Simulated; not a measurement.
How long does r²SCAN take for C4H10Sn?

C4H10Sn (SMILES CCC[CH2][SnH]) has 15 atoms, and is taken here as neutral and with spin multiplicity 1. A run at the r²SCAN-D4/def2-SVP level (132 basis functions) took 2.9 s, on 2 threads of an Arm Neoverse V2.

Neighbour distances: Sn–C 2.27 Å, C–C 1.52 to 1.53 Å, Sn–H 1.82 Å, C–H 1.09 to 1.10 Å. Single points, computed with an electronic-structure code. Hardware for each run: 2 threads of an Arm Neoverse V2.

Method     Basis                     Energy (hartree)  Wall time  Notes
r²SCAN-D4  def2-SVP (132 functions)  −372.56455        2.9 s      no search from other starts; core potential
HF         STO-3G (57 functions)     −6118.70447       0.51 s

No cost ratio is given, since the runs differ in settings.

The r²SCAN-D4/def2-SVP run was launched with:
    dft run input.yaml --threads 2 --pin off --max-ram 4350MiB --events-out events.jsonl --progress --plain --runs-dir runs

Times are wall-clock times, each measured once on a shared host, where other jobs can slow it. The times of the program are those of a development build of December 2026. Unless noted, its times include a search for a lower state from other starts. The results hold for the settings shown, and need not be converged.
